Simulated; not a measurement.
# What PBE and CCSD(T) cost for NaPt3

NaPt3 has 4 atoms, and is taken here with a charge of +1 and with spin multiplicity 1. A run at the CCSD(T)/def2-TZVP level (152 basis functions) needed 6.0 min, on 4 threads of an AMD EPYC 7B13 (Zen 3), building on an earlier run. Every run below took under ten minutes.

Neighbour distances: Pt–Pt 2.37 Å, Na–Pt 2.98 to 3.11 Å. Single points, run with an electronic-structure code. Settings: def2-TZVP (152 functions); no search from other starts; core potential; started from an earlier run. Each one ran with 4 threads of an AMD EPYC 7B13 (Zen 3).
- PBE-D4 (also forces): 4.5 s; energy −520.14011 hartree
- revPBE-D4: 8.0 s; energy −520.34569 hartree
- r²SCAN-D4: 10 s; energy −520.22184 hartree
- PBE0-D4: 8.5 s; energy −519.94672 hartree, HOMO–LUMO gap 1.78 eV
- r²SCAN0-D4: 15 s; energy −519.98156 hartree, HOMO–LUMO gap 1.88 eV
- CCSD(T) (1 frozen orbital): 6.0 min; energy −518.30045 hartree, correlation energy −1.48194 hartree

No ratio to PBE-D4 is drawn for the higher levels, since the runs differ in settings. The T1 diagnostic reaches 0.084, so coupled cluster is less dependable here than usual.

The CCSD(T) run was launched with `dft run in.yaml --threads 4 --pin off --events-out ev --progress --plain --max-ram 3916MiB`.

Each time is the wall time of a single run on a host shared with other jobs, which makes it rough. The times of the program are those of a development build of December 2026. Results belong to these settings; their convergence is not shown here.
